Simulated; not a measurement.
C5H6O2Se: results and run times by method

C5H6O2Se (SMILES O=COC1=C[Se]CC1) has 14 atoms, and is taken here as neutral and with spin multiplicity 1. A run at the r²SCAN-D4/def2-SVP level (160 basis functions) needed 2.1 s, on 4 threads of an Intel Xeon Platinum 8259CL (Cascade Lake). Every run below took under ten seconds.

Neighbour distances: C–Se 1.89 to 1.98 Å, C–O 1.19 to 1.38 Å, C–C 1.33 to 1.52 Å, C–H 1.07 to 1.10 Å. Single points, computed with an electronic-structure code. Hardware for each run: 4 threads of an Intel Xeon Platinum 8259CL (Cascade Lake).

Method     Basis                     Energy (hartree)  Wall time  Notes
r²SCAN-D4  def2-SVP (160 functions)  −2745.38189       2.1 s      no search from other starts
HF         STO-3G (59 functions)     −2711.73337       0.48 s

No ratio is drawn from the two times, since the runs differ in settings.

The r²SCAN-D4/def2-SVP run was launched with:
    dft run input.yaml --threads 4 --pin off --max-ram 7830MiB --events-out events.jsonl --progress --plain --runs-dir runs

Times are wall-clock times, each measured once on a shared host, where other jobs can slow it. The times of the program are those of a development build of December 2026. Unless noted, its times include a search for a lower state from other starts. Results belong to these settings; their convergence is not shown here.
